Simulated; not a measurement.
# How long does CCSD(T) take for C8H13FHfO2?

C8H13FHfO2 (SMILES C[O][Hf]1234([CH3])([O]C)[CH]5[CH]1[CH]2[C]3(F)[CH]54) has 25 atoms, and is taken here as neutral and with spin multiplicity 1. A run at the CCSD(T)/def2-TZVPP level (579 basis functions) finished in 81 s, on one NVIDIA H100 GPU and 10 threads of an AMD EPYC 7R13 (Zen 3). Every run below took under five minutes.

Neighbour distances include: Hf–O 1.92 Å, Hf–C 2.25 to 2.59 Å, C–F 1.33 Å, C–O 1.38 to 1.39 Å. Single points, computed with an electronic-structure code. Settings: core potential. Each one ran with one NVIDIA H100 GPU and 10 threads of an AMD EPYC 7R13 (Zen 3).

| Method | Basis | Energy (hartree) | Correlation energy (hartree) | HOMO–LUMO gap (eV) | Dipole (D) | Wall time | Notes |
| --- | --- | --- | --- | --- | --- | --- | --- |
| LDA | def2-TZVPP (579 functions) | −606.63413 | – | 4.78 | – | 2.2 s |  |
| revPBE-D4 | def2-TZVPP (579 functions) | −611.28136 | – | 4.91 | – | 2.2 s |  |
| B97M-V | def2-TZVPP (579 functions) | −611.29906 | – | 5.39 | – | 3.4 s |  |
| r²SCAN-D4 | def2-TZVPP (579 functions) | −611.08443 | – | 5.31 | 1.36 | 2.9 s | also forces |
| CAM-B3LYP-D4 | def2-TZVPP (579 functions) | −611.07739 | – | 9.17 | – | 4.2 s |  |
| HSE06-D4 | def2-TZVPP (579 functions) | −610.69088 | – | 6.18 | – | 2.7 s |  |
| PBE0-D4 | def2-TZVPP (579 functions) | −610.72266 | – | 6.96 | – | 2.3 s |  |
| PBE-QIDH | def2-TZVPP (579 functions) | −610.55223 | – | – | – | 4.4 s | 11 frozen orbitals |
| MP2 | def2-QZVPP (1098 functions) | −610.12173 | −2.58816 | – | – | 6.5 s | 11 frozen orbitals |
| RPA@PBE | def2-TZVPP (579 functions) | −611.10697 | −3.73964 | – | – | 4.4 s | 11 frozen orbitals |
| CCSD(T) | def2-TZVPP (579 functions) | −610.05289 | −2.54469 | – | – | 81 s | 11 frozen orbitals |

No ratio to LDA/def2-TZVPP is drawn for the higher levels, because of different settings or a GPU on a shared host.

The CCSD(T)/def2-TZVPP run was launched with `dft run in.yaml --threads 10 --pin off --events-out ev --progress --plain --max-ram 110592MiB --backend cuda --devices 0, --max-vram 75GiB`.

Each time is the wall time of a single run on a shared host, where other jobs can slow it. The program was a development build of December 2026, and later builds may differ in speed. Unless noted, its times include a search for a lower state from other starts. The results hold for the settings shown, and need not be converged.
